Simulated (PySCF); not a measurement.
# Timings for C7H11ClO: B97-2 and PBE0

C7H11ClO (SMILES CC=C(C(=O)Cl)C(C)C) has 20 atoms, and is taken here as neutral and with spin multiplicity 1. An NMR calculation at the PBE0/pcSseg-1 level (215 basis functions) needed 38 s in PySCF, on 1 thread of an Arm Neoverse V2. Every run below took under a minute.

Neighbour distances: C–Cl 1.80 Å, C–O 1.19 Å, C–C 1.34 to 1.53 Å, C–H 1.10 Å. NMR calculations, run with PySCF 2.14.0 (with in-house routines). Settings: pcSseg-1 (215 functions); density fitting. Each one ran with 1 thread of an Arm Neoverse V2.

| Method | Mean C shielding (ppm) | Mean H shielding (ppm) | HOMO–LUMO gap (eV) | Wall time | Notes |
| --- | --- | --- | --- | --- | --- |
| B97-2 | 101.9 | 29.44 | 5.81 | 38 s |  |
| PBE0 | 100.6 | 29.23 | 5.95 | 38 s | continuum solvent, water |

No cost ratio is given, since the runs differ in settings.

Times are wall-clock times, each measured once on a host shared with other jobs, which makes it rough. The results hold for the settings shown, and need not be converged.
